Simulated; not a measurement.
# How long does CCSD(T) take for C5H12O?

C5H12O has 18 atoms, and is taken here with a charge of +1 and with spin multiplicity 2. A run at the CCSD(T)/def2-TZVPP level (354 basis functions) took 77 s, on one NVIDIA H100 GPU and 2 threads of an AMD EPYC 7R13 (Zen 3).

Neighbour distances: C–O 1.41 Å, C–C 1.52 to 1.53 Å, O–H 0.96 Å, C–H 1.09 to 1.10 Å. Single points, run with an electronic-structure code. Settings: unrestricted. Each run used one NVIDIA H100 GPU and 2 threads of an AMD EPYC 7R13 (Zen 3).

| Method | Basis | Energy (hartree) | Correlation energy (hartree) | Wall time | Notes |
| --- | --- | --- | --- | --- | --- |
| PBE-D4 | def2-TZVPP (354 functions) | −272.38587 | – | 13 s |  |
| r²SCAN-D4 | def2-TZVPP (354 functions) | −272.57585 | – | 13 s |  |
| B3LYP-D4 | def2-TZVPP (354 functions) | −272.75615 | – | 8.0 s |  |
| PBE0-D4 | def2-TZVPP (354 functions) | −272.41124 | – | 8.0 s |  |
| ωB97M-V | def2-TZVPP (354 functions) | −272.57841 | – | 14 s |  |
| B2PLYP | def2-TZVPP (354 functions) | −272.47744 | – | 7.5 s | 6 frozen orbitals |
| MP2 | def2-QZVPP (702 functions) | −272.11155 | −1.14398 | 12 s | 6 frozen orbitals |
| CCSD(T) | def2-TZVPP (354 functions) | −272.15146 | −1.19664 | 77 s | 6 frozen orbitals |

No ratio to PBE-D4/def2-TZVPP is drawn for the higher levels, because of different settings or searches for a lower state.

The CCSD(T)/def2-TZVPP run was launched with `dft run in.yaml --threads 2 --pin off --events-out ev --progress --plain --max-ram 22528MiB --backend cuda --devices 0, --max-vram 18GiB`.

Times are wall-clock times, each measured once on a shared host, where other jobs can slow it. Other jobs may have used the GPU too. The times of the program are those of a development build of December 2026. Unless noted, its times include a search for a lower state from other starts. The results hold for the settings shown, and need not be converged.
